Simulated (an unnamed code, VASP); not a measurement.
The cost of calculations on PtAu

The system is a crystal of composition PtAu. A run at the HSE06 level (2 atoms, 6×6×4 k mesh) finished in 12 s in the unnamed code, on one NVIDIA H100 GPU and 2 threads of an AMD EPYC 7R13 (Zen 3).

Cell: 2 atoms, space group P-6m2, edges of 2.799, 2.799 and 4.837 Å, angles of 90°, 90° and 120°, 16.41 Å³ per atom. Single points with forces and stress, computed with the unnamed code. Settings: no spin polarisation.

Method  Basis        k mesh   Gap (eV)  Pressure (GPa)  Wall time  Hardware                                                 Notes
PBE     PAW, 420 eV  6×6×4    none      4.0             1.2 s      1 thread, Arm Neoverse V2
r²SCAN  PAW, 500 eV  11×11×6  none      −0.2            11 s       2 threads, Intel Xeon at 2.7 GHz                         also bands on a path
HSE06   PAW, 420 eV  6×6×4    none      −1.5            12 s       1 × NVIDIA H100 + 2 threads, AMD EPYC 7R13 (Zen 3)
PBE0    PAW, 420 eV  6×6×4    none      −1.4            52 s       2 threads, Intel Xeon at 2.5 GHz (Skylake/Cascade Lake)

No ratio to PBE is drawn for r²SCAN, HSE06 or PBE0, since the runs differ in hardware and settings.

The cell is the same as above. Single points with forces and stress, run with VASP 6.6.1. Settings: no spin polarisation.

Method  Basis                 k mesh  Gap (eV)  Pressure (GPa)  Hardware                                                 Notes
PBE     PAW (Au, Pt), 520 eV  9×9×4   none      3.8             1 MPI rank, Intel Xeon Platinum 8259CL (Cascade Lake)    also fields on a grid
r²SCAN  PAW (Au, Pt), 520 eV  6×6×4   none      −0.2            1 MPI rank, Intel Xeon Platinum 8375C (Ice Lake)
HSE06   PAW (Au, Pt), 400 eV  6×6×4   none      −1.3            1 MPI rank, Intel Xeon Platinum 8488C (Sapphire Rapids)

Each step of the HSE06 (VASP) run was launched with:
    mpirun -np 1 vasp_std > vasp.out

Each time is the wall time of a single run on a host shared with other jobs, which makes it rough. Other jobs may have used the GPU too. The times of the unnamed code are those of a development build of December 2026. The results hold for the settings shown, and need not be converged.
